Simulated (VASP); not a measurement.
PbTeBr at 2 levels of theory: results, times and hardware

The system is a crystal of composition PbTeBr. A run at the HSE06 level (6 atoms, 3×3×1 k mesh) took 6.3 min in VASP, with 1 MPI rank on an Intel Xeon Platinum 8259CL (Cascade Lake).

Cell: 6 atoms, space group P4/nmm, edges of 4.414, 4.414 and 9.166 Å, angles of 90°, 29.76 Å³ per atom. Single point with forces and stress, run with VASP 6.6.1. Settings: plane waves to 400 eV with PAW (Br, Pb_d, Te); a 3×3×1 k mesh; no spin polarisation. HSE06 took 6.3 min with 1 MPI rank on an Intel Xeon Platinum 8259CL (Cascade Lake). Result: gap 0.47 eV, pressure 22.7 GPa, largest force 7.403 eV/Å.

The forces show that the atoms are well away from equilibrium. The time of HSE06 includes a first step with PBE, which took 20 s.

Another cell: 6 atoms, space group P4/nmm, edges of 4.526, 4.526 and 8.219 Å, angles of 90°, 28.07 Å³ per atom. Single point with forces and stress, run with VASP 6.6.1. Settings: plane waves to 500 eV with PAW (Br, Pb_d, Te); a 6×6×3 k mesh; no spin polarisation. PBE took 93 s with 1 MPI rank on an AMD EPYC (Zen 5). Result: no gap, pressure 19.0 GPa, largest force 5.867 eV/Å.

The forces show that the atoms are well away from equilibrium.

Each step of the HSE06 run was launched with:
    mpirun -np 1 vasp_std > vasp.out

Each time is the wall time of a single run on a host shared with other jobs, which makes it rough. Gaps are read on the k mesh, which can miss the band edges. The results hold for the settings shown, and need not be converged.
